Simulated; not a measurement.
# K3Zn at 2 levels of theory: results, times and hardware

The system is a crystal of composition K3Zn. A relaxation of cell and atoms at the r²SCAN level (4 atoms, 12×12×12 k mesh) finished in 17 min, on 1 thread of an Arm Neoverse V1.

Starting cell: 4 atoms, space group I4/mmm, edges of 7.213 Å, angles of 130.6°, 130.6° and 72.4°, 52.84 Å³ per atom. Relaxations of cell and atoms, computed with an electronic-structure code. Settings: a 12×12×12 k mesh; no spin polarisation.
- PBE (plane waves to 420 eV with PAW): 82 s on 1 thread of an Intel Xeon 6975P-C (Granite Rapids); relaxed volume 51.57 Å³/atom, no gap
- r²SCAN (plane waves to 500 eV with PAW): 17 min on 1 thread of an Arm Neoverse V1; relaxed volume 47.92 Å³/atom, no gap

No ratio is drawn from the two times, since the runs differ in hardware and settings.

The r²SCAN run was launched with `dft run input.yaml --threads 1 --pin off --max-ram 3072MiB --backend cpu --events-out ev --progress --plain --runs-dir out`.

Times are wall-clock times, each measured once on a shared host, where other jobs can slow it. The times of the program are those of a development build of December 2026. The results hold for the settings shown, and need not be converged.
